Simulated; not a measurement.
# The cost of calculations on InGaO

The system is a crystal of composition InGaO. A run at the r²SCAN level (6 atoms, 12×12×4 k mesh) took 74 s, on 1 thread of an Intel Xeon at 2.5 GHz (Skylake/Cascade Lake). Every run below took under five minutes.

Cell: 6 atoms, space group P-3m1, edges of 3.143, 3.143 and 14.448 Å, angles of 90°, 90° and 120°, 20.60 Å³ per atom. Single points with forces and stress, run with an electronic-structure code. Settings: a 12×12×4 k mesh; no spin polarisation. Hardware for each run: 1 thread of an Intel Xeon at 2.5 GHz (Skylake/Cascade Lake).
- PBE (plane waves to 420 eV with PAW; also bands on a path, DOS, Bader charges, populations and fields on a grid): 3.8 min; no gap, pressure 0.0 GPa, largest force 0.002 eV/Å
- r²SCAN (plane waves to 500 eV with PAW): 74 s; no gap, pressure −3.4 GPa, largest force 0.444 eV/Å

No cost ratio is given, since the runs differ in settings.

The r²SCAN run was launched with `dft run input.yaml --threads 1 --pin off --max-ram 2560MiB --backend cpu --events-out ev --progress --plain --runs-dir out`.

Each time is the wall time of a single run on a host shared with other jobs, which makes it rough. The times of the program are those of a development build of December 2026. Results belong to these settings; their convergence is not shown here.
